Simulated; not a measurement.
# Timings for BSiN2H4: r²SCAN, CCSD(T) and more

BSiN2H4 (SMILES [NH2+]=BN=[SiH2]) has 8 atoms, and is taken here with a charge of +1 and with spin multiplicity 1. A run at the CCSD(T)/def2-TZVP level (154 basis functions) finished in 24 s, on 2 threads of an Intel Xeon Platinum 8259CL (Cascade Lake).

Neighbour distances: Si–N 1.64 Å, B–N 1.30 to 1.34 Å, Si–H 1.45 Å, N–H 1.01 Å. Single points, computed with an electronic-structure code. Each one ran with 2 threads of an AMD EPYC 9R45 (Zen 5).
- r²SCAN-D4 (def2-SVP, 80 functions; no search from other starts): 0.40 s; energy −425.74637 hartree, HOMO–LUMO gap 4.11 eV
- HF (STO-3G, 28 functions): 0.06 s; energy −419.66226 hartree

No cost ratio is given, since the runs differ in settings.

Another geometry was used too. Neighbour distances: Si–N 1.61 Å, B–N 1.30 to 1.35 Å, Si–H 1.48 Å, N–H 1.02 Å. Single point, run with an electronic-structure code. Settings: def2-TZVP (154 functions). CCSD(T) (8 frozen orbitals) took 24 s on 2 threads of an Intel Xeon Platinum 8259CL (Cascade Lake). Result: energy −425.36804 hartree, correlation energy −0.62535 hartree.

The CCSD(T)/def2-TZVP run was launched with `dft run input.yaml --threads 2 --pin off --max-ram 4350MiB --events-out events.jsonl --progress --plain --runs-dir runs`.

Each time is the wall time of a single run on a shared host, where other jobs can slow it. The program was a development build of December 2026, and later builds may differ in speed. Unless noted, its times include a search for a lower state from other starts. The results hold for the settings shown, and need not be converged.
